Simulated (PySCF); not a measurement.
What PBE and B3LYP cost for C3H5F2PSi

C3H5F2PSi (SMILES FC1=C([SiH](F)P)C1) has 12 atoms, and is taken here as neutral and with spin multiplicity 1. An NMR calculation at the B3LYP/pcSseg-1 level (158 basis functions) finished in 14 s in PySCF, on 1 thread of an Arm Neoverse V1. Every run below took under a minute.

Neighbour distances include: Si–P 2.25 Å, Si–F 1.63 Å, Si–C 1.83 Å, C–F 1.30 Å. NMR calculations, computed with PySCF 2.14.0 (with in-house routines). Settings: pcSseg-1 (158 functions); density fitting. Hardware for each run: 1 thread of an Arm Neoverse V1.

Method     Mean C shielding (ppm)  Mean H shielding (ppm)  HOMO–LUMO gap (eV)  Wall time
OPBE       98.7                    28.32                   4.78                21 s
PBE        89.4                    28.29                   4.68                21 s
B3LYP      87.9                    28.61                   6.37                14 s
CAM-B3LYP  90.1                    28.60                   9.21                19 s
ωB97X-D    93.4                    28.60                   10.39               19 s

With matching settings and hardware, B3LYP took about 0.66 times as long as PBE. A ratio under one can come from fewer iterations or a quieter host.

Each time is the wall time of a single run on a host shared with other jobs, which makes it rough. Results belong to these settings; their convergence is not shown here.
